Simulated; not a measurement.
# CHBrFSi at 3 levels of theory: results, times and hardware

CHBrFSi (SMILES FC=[Si+]Br) has 5 atoms, and is taken here with a charge of +1 and with spin multiplicity 1. A geometry optimisation at the PBE0-D4/def2-TZVP level (153 basis functions) took 80 s, on 2 threads of an Intel Xeon Platinum 8259CL (Cascade Lake).

Neighbour distances: Si–Br 2.14 Å, Si–C 1.80 Å, C–F 1.33 Å, C–H 1.10 Å. Single points, run with an electronic-structure code. Each one ran with 1 thread of an Intel Xeon at 2.5 GHz (Skylake/Cascade Lake).

| Method | Basis | Energy (hartree) | HOMO–LUMO gap (eV) | Wall time | Notes |
| --- | --- | --- | --- | --- | --- |
| r²SCAN-D4 | def2-SVP (83 functions) | −3001.19073 | 1.74 | 5.4 s | no search from other starts |
| HF | STO-3G (38 functions) | −2965.97779 | – | 1.5 s |  |

No cost ratio is given, since the runs differ in settings. A busy host probably lengthened the run of r²SCAN-D4/def2-SVP.

Neighbour distances at the start: Si–Br 2.14 Å, Si–C 1.80 Å, C–F 1.33 Å, C–H 1.10 Å. Geometry optimisation, computed with an electronic-structure code. Settings: def2-TZVP (153 functions). PBE0-D4 took 80 s on 2 threads of an Intel Xeon Platinum 8259CL (Cascade Lake). Result: energy −3001.35883 hartree.

The PBE0-D4/def2-TZVP run was launched with `dft run in.yaml --threads 2 --pin off --events-out ev --progress --plain --max-ram 4352MiB`.

Times are wall-clock times, each measured once on a host shared with other jobs, which makes it rough. The program was a development build of December 2026, and later builds may differ in speed. Unless noted, its times include a search for a lower state from other starts. The results hold for the settings shown, and need not be converged.
